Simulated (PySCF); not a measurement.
# C6H8O2: results and run times by method

C6H8O2 (SMILES O=C(O)C1=CCCC1) has 16 atoms, and is taken here as neutral and with spin multiplicity 1. An NMR calculation at the PBE0/pcSseg-1 level (176 basis functions) finished in 20 s in PySCF, on 1 thread of an Arm Neoverse V1. Every run below took under a minute.

Neighbour distances: C–O 1.20 to 1.35 Å, C–C 1.33 to 1.54 Å, O–H 0.97 Å, C–H 1.08 to 1.09 Å. NMR calculation, run with PySCF 2.14.0 (with in-house routines). Settings: pcSseg-1 (176 functions); density fitting. PBE0 took 20 s on 1 thread of an Arm Neoverse V1. Result: mean C shielding 92.5 ppm, mean H shielding 28.25 ppm, HOMO–LUMO gap 6.46 eV.

Another geometry was used too. Neighbour distances: C–O 1.21 to 1.34 Å, C–C 1.34 to 1.54 Å, O–H 0.97 Å, C–H 1.09 to 1.11 Å. Single point, computed with PySCF 2.14.0 (with in-house routines). Settings: ma-def2-SVP (184 functions); density fitting. ωB97X-D3(BJ) took 9.7 s on 1 thread of an Arm Neoverse V2. Result: energy −383.79151 hartree, HOMO–LUMO gap 10.55 eV, dipole 2.41 D.

Times are wall-clock times, each measured once on a host shared with other jobs, which makes it rough. The results hold for the settings shown, and need not be converged.
